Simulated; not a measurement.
# WAl6: results and run times by method

WAl6 has 7 atoms, and is taken here with a charge of −1 and with spin multiplicity 2. A run at the PBE0-D4/def2-TZVPD level (301 basis functions) needed 90 s, on 4 threads of an Arm Neoverse V1. Every run below took under five minutes.

Neighbour distances: W–Al 2.46 Å. Single points, computed with an electronic-structure code. Settings: def2-TZVPD (301 functions); unrestricted; no search from other starts; core potential. Hardware for each run: 4 threads of an Arm Neoverse V1.

| Method | Energy (hartree) | Wall time | Notes |
| --- | --- | --- | --- |
| PBE-D4 | −1521.06584 | 43 s | started from an earlier run |
| r²SCAN-D4 | −1521.65313 | 92 s | started from an earlier run |
| PBE0-D4 | −1521.10460 | 90 s |  |

No ratio to PBE-D4 is drawn for r²SCAN-D4 or PBE0-D4, because of different settings or a start from an earlier run. ⟨S²⟩ of the unrestricted determinant reaches 1.84, against 0.75 for a pure spin state.

The PBE0-D4 run was launched with `dft run in.yaml --threads 4 --pin off --events-out ev --progress --plain --max-ram 4787MiB`.

Each time is the wall time of a single run on a host shared with other jobs, which makes it rough. The times of the program are those of a development build of December 2026. The results hold for the settings shown, and need not be converged.
